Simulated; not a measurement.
CH6SSi at 7 levels of theory: results, times and hardware

CH6SSi has 9 atoms, and is taken here with a charge of +1 and with spin multiplicity 2. A run at the MP2/def2-QZVPP level (377 basis functions) needed 33 s, on 2 threads of an Arm Neoverse V1. Every run below took under a minute.

Neighbour distances include: C–S 1.81 Å, Si–C 1.88 Å, S–H 1.34 Å, Si–H 1.48 to 1.49 Å. Single points, computed with an electronic-structure code. Settings: unrestricted. Each one ran with 2 threads of an Arm Neoverse V1.

Method     Basis                       Energy (hartree)  Correlation energy (hartree)  Wall time  Notes
PBE-D4     def2-TZVPP (199 functions)  −728.71532        –                             6.5 s
r²SCAN-D4  def2-TZVPP (199 functions)  −729.01484        –                             12 s
B3LYP-D4   def2-TZVPP (199 functions)  −729.14769        –                             7.0 s
PBE0-D4    def2-TZVPP (199 functions)  −728.78354        –                             6.5 s
ωB97M-V    def2-TZVPP (199 functions)  −729.00960        –                             20 s
B2PLYP     def2-TZVPP (199 functions)  −728.80101        –                             9.5 s      11 frozen orbitals
MP2        def2-TZVPP (199 functions)  −728.00359        −0.44689                      4.8 s      11 frozen orbitals
MP2        def2-QZVPP (377 functions)  −728.05892        −0.47958                      33 s       11 frozen orbitals

No ratio to PBE-D4/def2-TZVPP is drawn for the higher levels, because of different settings or searches for a lower state.

The MP2/def2-QZVPP run was launched with:
    dft run in.yaml --threads 2 --pin off --events-out ev --progress --plain --max-ram 4352MiB

Times are wall-clock times, each measured once on a host shared with other jobs, which makes it rough. The program was a development build of December 2026, and later builds may differ in speed. Unless noted, its times include a search for a lower state from other starts. The results hold for the settings shown, and need not be converged.
